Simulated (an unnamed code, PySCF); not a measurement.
# The cost of calculations on C3H5ClN2Si

C3H5ClN2Si (SMILES [SiH3]n1ccnc1Cl) has 12 atoms, and is taken here as neutral and with spin multiplicity 1. A run at the CCSD(T)/def2-SVP level (131 basis functions) needed 12 s in the unnamed code, on 4 threads of an Arm Neoverse V2.

Neighbour distances include: C–Cl 1.71 Å, Si–N 1.79 Å, C–N 1.30 to 1.39 Å, C–C 1.37 Å. Single points, computed with the unnamed code. Each one ran with 4 threads of an Arm Neoverse V2.

| Method | Basis | Energy (hartree) | Correlation energy (hartree) | Wall time | Notes |
| --- | --- | --- | --- | --- | --- |
| MP2 | def2-TZVPP (309 functions) | −975.14109 | −1.18568 | 5.7 s | 15 frozen orbitals |
| CCSD(T) | def2-SVP (131 functions) | −974.47193 | −1.03249 | 12 s | 15 frozen orbitals |

No cost ratio is given, since the runs differ in settings.

Another geometry was used too. Neighbour distances include: C–Cl 1.69 Å, Si–N 1.76 Å, C–N 1.30 to 1.38 Å, C–C 1.36 Å. TDDFT calculation with polarisability and fields on a grid, computed with PySCF 2.14.0 (with in-house routines). Settings: def2-SVPD (191 functions); density fitting; PBE0 (6 singlets and 2 triplets). Result: lowest singlet excitation 5.57 eV, HOMO–LUMO gap 6.63 eV.

Neighbour distances include: C–Cl 1.69 Å, Si–N 1.76 Å, C–N 1.30 to 1.38 Å, C–C 1.36 Å. Single point, run with the unnamed code. Settings: def2-SVP (131 functions); no search from other starts. r²SCAN-D4 took 1.7 s on 4 threads of an Arm Neoverse V2. Result: energy −975.94314 hartree.

The CCSD(T)/def2-SVP run was launched with `dft run input.yaml --threads 4 --pin off --max-ram 7830MiB --events-out events.jsonl --progress --plain --runs-dir runs`.

Each time is the wall time of a single run on a host shared with other jobs, which makes it rough. The unnamed code was a development build of December 2026, and later builds may differ in speed. Unless noted, its times include a search for a lower state from other starts. Results belong to these settings; their convergence is not shown here.
